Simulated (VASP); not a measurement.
SmBi2O4Br at 2 levels of theory: results, times and hardware

The system is a crystal of composition SmBi2O4Br. A run at the r²SCAN+U level (8 atoms, 5×5×2 shifted k mesh) finished in 73 min in VASP, with 1 MPI rank on an AMD EPYC (Zen 5).

Starting cell: 8 atoms, space group P4/mmm, edges of 3.921, 3.921 and 9.225 Å, angles of 90°, 17.73 Å³ per atom. Relaxation of cell and atoms, computed with VASP 6.6.1. Further output: populations. Settings: plane waves to 600 eV with PAW (Bi_d, Br, O, Sm); an 8×8×4 k mesh; spin-polarised. PBEsol+U (U = 6 eV on Sm) took 1.8 h with 1 MPI rank on an Intel Xeon. Result: relaxed volume 17.44 Å³/atom, no gap, net moment 5.00 μB.

Another cell: 8 atoms, space group P4/mmm, edges of 3.918, 3.918 and 9.219 Å, angles of 90°, 17.69 Å³ per atom. Single point with forces and stress, run with VASP 6.6.1. Settings: plane waves to 800 eV with PAW (Bi_d, Br, O, Sm); a 5×5×2 shifted k mesh; no spin polarisation; symmetry off. r²SCAN+U (U = 6.63 eV on Sm) took 73 min with 1 MPI rank on an AMD EPYC (Zen 5). Result: no gap, pressure 0.3 GPa, largest force 0.548 eV/Å.

The forces show that the atoms are well away from equilibrium. The time of r²SCAN+U includes a first step with PBE, which took 52 min.

Each step of the r²SCAN+U run was launched with:
    mpirun -np 1 vasp_std > vasp.out

Times are wall-clock times, each measured once on a shared host, where other jobs can slow it. Some runs may not have reached the lowest state. The results hold for the settings shown, and need not be converged.
